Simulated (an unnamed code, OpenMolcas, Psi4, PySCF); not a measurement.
# C3H2O: results and run times by method

C3H2O has 6 atoms, and is taken here with a charge of +1 and with spin multiplicity 2. A run at the CCSD(T)/def2-SVPD level (99 basis functions) needed 2.4 min in the unnamed code, on 1 thread of an Arm Neoverse N1.

Neighbour distances: C–O 1.20 Å, C–C 1.34 to 1.42 Å, C–H 1.08 Å. Single points, computed with the unnamed code. Settings: def2-SVPD (99 functions); unrestricted. Each run used 1 thread of an Arm Neoverse N1.

| Method | Energy (hartree) | Correlation energy (hartree) | Wall time | Notes |
| --- | --- | --- | --- | --- |
| PBE | −189.94803 | – | 12 s |  |
| SVWN5 | −188.56993 | – | 7.5 s |  |
| r²SCAN | −190.05673 | – | 26 s |  |
| HF | −189.09107 | – | 9.9 s |  |
| B3LYP | −190.16133 | – | 17 s |  |
| PBE0 | −189.94601 | – | 17 s |  |
| ωB97M-V | −190.09334 | – | 2.1 min |  |
| B2PLYP | −189.97722 | – | 23 s | 4 frozen orbitals |
| MP2 | −189.60466 | −0.51359 | 10 s | 4 frozen orbitals |
| RPA@PBE | −189.89128 | −0.85421 | 21 s | 4 frozen orbitals |
| CCSD(T) | −189.66441 | −0.57334 | 2.4 min | 4 frozen orbitals |

No ratio to PBE is drawn for the higher levels, because of different settings or searches for a lower state. MP2 gives 90 % of the correlation energy of CCSD(T).

The geometry is the same as above. Single points, computed with Psi4 1.11. Settings: def2-SVPD (99 functions); unrestricted.

| Method | Energy (hartree) | Correlation energy (hartree) | Notes |
| --- | --- | --- | --- |
| PBE | −189.94803 | – |  |
| r²SCAN | −190.05674 | – |  |
| HF | −189.09107 | – | also forces |
| PBE0 | −189.94601 | – |  |
| DSD-PBEP86 | −189.77403 | – | 4 frozen orbitals; density fitting for correlation |
| MP2 | −189.60466 | −0.51359 | 4 frozen orbitals |
| MP3 | −189.62693 | −0.53586 | 4 frozen orbitals |
| CCSD | −189.63993 | −0.54886 | 4 frozen orbitals |

MP2 gives 94 % of the correlation energy of CCSD. The T1 diagnostic reaches 0.047, so coupled cluster is less dependable here than usual.

The geometry is the same as above. Single points, run with PySCF 2.14.0. Settings: def2-SVPD (99 functions); unrestricted.

| Method | Energy (hartree) | Correlation energy (hartree) | Notes |
| --- | --- | --- | --- |
| PBE | −189.94803 | – |  |
| r²SCAN | −190.05673 | – |  |
| B3LYP | −190.16133 | – |  |
| B2PLYP | −189.97722 | – | 4 frozen orbitals |
| CCSD(T) | −189.66441 | −0.57334 | 4 frozen orbitals |

The geometry is the same as above. Single points, computed with OpenMolcas 26.06. Settings: def2-SVPD (99 functions); unrestricted. Hardware for each run: 1 thread of an Intel Xeon 6975P-C (Granite Rapids).

| Method | Energy (hartree) |
| --- | --- |
| PBE | −189.94803 |
| r²SCAN | −190.05672 |
| HF | −189.09107 |
| PBE0 | −189.94601 |

The CCSD(T) (unnamed code) run was launched with `dft run job.yaml --threads 1 --pin off --max-ram 3480MiB --events-out events.jsonl --progress --plain --runs-dir runs`.

Times are wall-clock times, each measured once on a shared host, where other jobs can slow it. The unnamed code was a development build of December 2026, and later builds may differ in speed. Unless noted, its times include a search for a lower state from other starts. The results hold for the settings shown, and need not be converged.
